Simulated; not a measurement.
# CH6AlBr: results and run times by method

CH6AlBr has 9 atoms, and is taken here as neutral and with spin multiplicity 1. A geometry optimisation at the PBE0-D4/def2-SVP level (94 basis functions) finished in 17 s, on 2 threads of an Arm Neoverse V1. Every run below took under a minute.

Neighbour distances at the start include: Al–Br 2.38 Å, Al–C 1.94 Å, Al–H 1.58 Å, C–H 1.10 to 1.11 Å. No bond of normal length joins CH4AlBr and H2, which come within 2.48 Å. Geometry optimisation, computed with an electronic-structure code. Settings: def2-SVP (94 functions). PBE0-D4 took 17 s on 2 threads of an Arm Neoverse V1. Result: energy −2857.45415 hartree, dipole 2.22 D.

Neighbour distances at the start include: Al–Br 2.38 Å, Al–C 1.95 Å, Al–H 1.58 Å, C–H 1.11 Å. No bond of normal length joins CH4AlBr and H2, which come within 2.47 Å. Geometry optimisation, computed with an electronic-structure code. Settings: def2-SVP (94 functions). PBE took 12 s on 2 threads of an Arm Neoverse V1. Result: energy −2857.31865 hartree, dipole 2.11 D.

The PBE0-D4 run was launched with `dft run input.yaml --threads 2 --pin off --max-ram 3072MiB --backend cpu --events-out ev --progress --plain --runs-dir out`.

Each time is the wall time of a single run on a host shared with other jobs, which makes it rough. The times of the program are those of a development build of December 2026. Unless noted, its times include a search for a lower state from other starts. Results belong to these settings; their convergence is not shown here.
